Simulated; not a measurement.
# BiOI at 10 levels of theory: results, times and hardware

BiOI has 3 atoms, and is taken here as neutral and with spin multiplicity 1. A run at the CCSD(T)/def2-TZVPP level (131 basis functions) needed 7.5 s, on 4 threads of an AMD EPYC 9B14, building on an earlier run. Every run below took under ten seconds.

Neighbour distances: Bi–I 2.85 Å, Bi–O 1.90 Å. Single points, computed with an electronic-structure code. Settings: no search from other starts; core potential; started from an earlier run. Each run used 4 threads of an AMD EPYC 9B14.

| Method | Basis | Energy (hartree) | Correlation energy (hartree) | HOMO–LUMO gap (eV) | Dipole (D) | Wall time | Notes |
| --- | --- | --- | --- | --- | --- | --- | --- |
| LDA | def2-TZVP (131 functions) | −586.40837 | – | 1.99 | – | 0.45 s |  |
| PBE-D4 | def2-TZVP (131 functions) | −587.57711 | – | 2.03 | 3.96 | 0.70 s | also forces |
| r²SCAN-D4 | def2-TZVP (131 functions) | −587.80324 | – | 2.31 | – | 1.2 s |  |
| CAM-B3LYP-D4 | def2-TZVP (131 functions) | −587.56576 | – | 5.96 | – | 1.0 s |  |
| PBE0-D4 | def2-TZVP (131 functions) | −587.55201 | – | 3.85 | – | 0.85 s |  |
| ωB97M-V | def2-TZVP (131 functions) | −587.50310 | – | 7.71 | – | 2.3 s |  |
| PBE-QIDH | def2-TZVP (131 functions) | −587.16050 | – | – | – | 1.6 s | 9 frozen orbitals |
| MP2 | def2-TZVP (131 functions) | −586.28565 | −1.18851 | – | – | 1.4 s | 9 frozen orbitals |
| RPA@PBE | def2-TZVP (131 functions) | −586.55929 | −1.51725 | – | – | 1.7 s | 9 frozen orbitals |
| CCSD(T) | def2-TZVPP (131 functions) | −586.24385 | −1.14670 | – | – | 7.5 s | 9 frozen orbitals |

No ratio to PBE-D4/def2-TZVP is drawn for the higher levels, since the runs differ in settings.

The CCSD(T)/def2-TZVPP run was launched with `dft run in.yaml --threads 4 --pin off --events-out ev --progress --plain --max-ram 3916MiB`.

Times are wall-clock times, each measured once on a host shared with other jobs, which makes it rough. The times of the program are those of a development build of December 2026. Results belong to these settings; their convergence is not shown here.
